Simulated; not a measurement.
# BN3H4 at 2 levels of theory: results, times and hardware

BN3H4 (SMILES N=BNN) has 8 atoms, and is taken here as neutral and with spin multiplicity 1. A run at the r²SCAN-D4/def2-SVP level (76 basis functions) finished in 4.6 s, on 1 thread of an Intel Xeon at 2.5 GHz (Skylake/Cascade Lake). Every run below took under ten seconds.

Neighbour distances: N–N 1.42 Å, B–N 1.25 to 1.38 Å, N–H 0.99 to 1.02 Å. Single points, computed with an electronic-structure code. Hardware for each run: 1 thread of an Intel Xeon at 2.5 GHz (Skylake/Cascade Lake).

| Method | Basis | Energy (hartree) | HOMO–LUMO gap (eV) | Wall time | Notes |
| --- | --- | --- | --- | --- | --- |
| r²SCAN-D4 | def2-SVP (76 functions) | −191.24854 | 6.14 | 4.6 s | no search from other starts |
| HF | STO-3G (24 functions) | −187.88760 | – | 0.64 s |  |

No cost ratio is given, since the runs differ in settings. A busy host probably lengthened the run of r²SCAN-D4/def2-SVP.

The r²SCAN-D4/def2-SVP run was launched with `dft run input.yaml --threads 1 --pin off --max-ram 2610MiB --events-out events.jsonl --progress --plain --runs-dir runs`.

Each time is the wall time of a single run on a shared host, where other jobs can slow it. The times of the program are those of a development build of December 2026. Unless noted, its times include a search for a lower state from other starts. The results hold for the settings shown, and need not be converged.
